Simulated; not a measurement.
# What PBE and r²SCAN cost for ZrTe5

The system is a crystal of composition ZrTe5. A relaxation of cell and atoms at the r²SCAN level (12 atoms, 10×10×4 k mesh) finished in 12 min, on 4 threads of an Arm Neoverse V1.

Starting cell: 12 atoms, space group Cmcm, edges of 7.924, 7.924 and 13.819 Å, angles of 90°, 90° and 150.4°, 35.72 Å³ per atom. Relaxations of cell and atoms, computed with an electronic-structure code. Settings: a 10×10×4 k mesh; no spin polarisation.
- PBE (plane waves to 420 eV with PAW): 24 min on 4 threads of an AMD EPYC (Zen 3); relaxed volume 37.20 Å³/atom, no gap
- r²SCAN (plane waves to 500 eV with PAW): 12 min on 4 threads of an Arm Neoverse V1; relaxed volume 35.75 Å³/atom, no gap

No cost ratio is given, since the runs differ in hardware and settings.

The r²SCAN run was launched with `dft run input.yaml --threads 4 --pin off --max-ram 8192MiB --backend cpu --events-out ev --progress --plain --runs-dir out`.

Times are wall-clock times, each measured once on a shared host, where other jobs can slow it. The times of the program are those of a development build of December 2026. The results hold for the settings shown, and need not be converged.
